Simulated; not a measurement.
Timings for Y5F: PBE and r²SCAN

The system is a crystal of composition Y5F. A run at the r²SCAN level (6 atoms, 12×12×2 k mesh) finished in 88 s, on 1 thread of an AMD EPYC 9R45 (Zen 5). Every run below took under five minutes.

Cell: 6 atoms, space group P3m1, edges of 3.634, 3.634 and 15.121 Å, angles of 90°, 90° and 120°, 28.83 Å³ per atom. Single points with forces, stress and populations, computed with an electronic-structure code. Settings: a 12×12×2 k mesh; spin-polarised. Each one ran with 1 thread of an AMD EPYC 9R45 (Zen 5).

Method  Basis        Gap (eV)  Pressure (GPa)  Largest force (eV/Å)  Net moment (μB)  Wall time  Notes
PBE     PAW, 420 eV  none      0.0             0.008                 0.94             1.9 min    also bands on a path, DOS, Bader charges and fields on a grid
r²SCAN  PAW, 500 eV  none      0.3             0.303                 1.26             88 s

No ratio is drawn from the two times, since the runs differ in settings.

The r²SCAN run was launched with:
    dft run input.yaml --threads 1 --pin off --max-ram 2560MiB --backend cpu --events-out ev --progress --plain --runs-dir out

Times are wall-clock times, each measured once on a shared host, where other jobs can slow it. The program was a development build of December 2026, and later builds may differ in speed. With spin, its times can include a search for a lower state. Some runs may not have reached the lowest state. The results hold for the settings shown, and need not be converged.
